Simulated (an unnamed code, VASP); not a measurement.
# How long does r²SCAN take for PdF4?

The system is a crystal of composition PdF4. A relaxation of cell and atoms at the r²SCAN+rVV10 level (5 atoms, 12×12×12 k mesh) took 5.7 min in the unnamed code, on 2 threads of an Intel Xeon Platinum 8259CL (Cascade Lake).

Starting cell: 5 atoms, space group I4/mmm, edges of 8.474 Å, angles of 160.9°, 160.9° and 27.1°, 13.00 Å³ per atom. Relaxation of cell and atoms, computed with the unnamed code. Further output: fields on a grid. Settings: plane waves to 500 eV with PAW; a 12×12×12 k mesh; no spin polarisation. r²SCAN+rVV10 took 5.7 min on 2 threads of an Intel Xeon Platinum 8259CL (Cascade Lake). Result: relaxed volume 11.58 Å³/atom, no gap.

Another cell: 5 atoms, space group I4/mmm, edges of 5.129 Å, angles of 133.6°, 133.6° and 67.8°, 13.92 Å³ per atom. Single point with forces and stress, run with VASP 6.6.1. Settings: plane waves to 600 eV with PAW (F, Pd); a 4×4×4 k mesh; no spin polarisation; PBE. Result: no gap, pressure 0.1 GPa, largest force 0.072 eV/Å.

The r²SCAN+rVV10 run was launched with `dft run input.yaml --threads 2 --pin off --max-ram 2211MiB --backend cpu --events-out ev --progress --plain --runs-dir out`.

Each time is the wall time of a single run on a shared host, where other jobs can slow it. The times of the unnamed code are those of a development build of December 2026. The 4×4×4 mesh is coarse, and a denser one would cost more. The results hold for the settings shown, and need not be converged.
